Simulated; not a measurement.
# What PBE and r²SCAN cost for H6OF4

The system is a periodic cell of composition H6OF4. A run at the r²SCAN level (22 atoms, 5×4×4 k mesh) finished in 50 s, on 1 thread of an Intel Xeon Platinum 8488C (Sapphire Rapids).

Cell: 22 atoms, space group P-1, edges of 5.386, 6.114 and 6.794 Å, angles of 102°, 113.1° and 107.7°, 8.26 Å³ per atom. Single points with forces and stress, run with an electronic-structure code. Settings: no spin polarisation.
- PBE (plane waves to 420 eV with PAW; 4×4×4 mesh): 18 s on 1 thread of an Arm Neoverse V2; gap 7.58 eV, pressure 3.8 GPa, largest force 0.418 eV/Å
- PBEsol (plane waves to 420 eV with PAW; 5×4×4 mesh; also populations and field gradients): 24 s on 1 thread of an Intel Xeon Platinum 8488C (Sapphire Rapids); gap 7.52 eV, pressure 2.4 GPa, largest force 0.564 eV/Å
- r²SCAN (plane waves to 500 eV with PAW; 5×4×4 mesh; also populations, fields on a grid and field gradients): 50 s on 1 thread of an Intel Xeon Platinum 8488C (Sapphire Rapids); gap 8.33 eV, pressure 0.2 GPa, largest force 0.172 eV/Å

No ratio to PBE is drawn for r²SCAN, since the runs differ in hardware and settings.

The r²SCAN run was launched with `dft run input.yaml --threads 1 --pin off --max-ram 2560MiB --backend cpu --events-out ev --progress --plain --runs-dir out`.

Each time is the wall time of a single run on a host shared with other jobs, which makes it rough. The times of the program are those of a development build of December 2026. Gaps are read on the k mesh, which can miss the band edges. The results hold for the settings shown, and need not be converged.
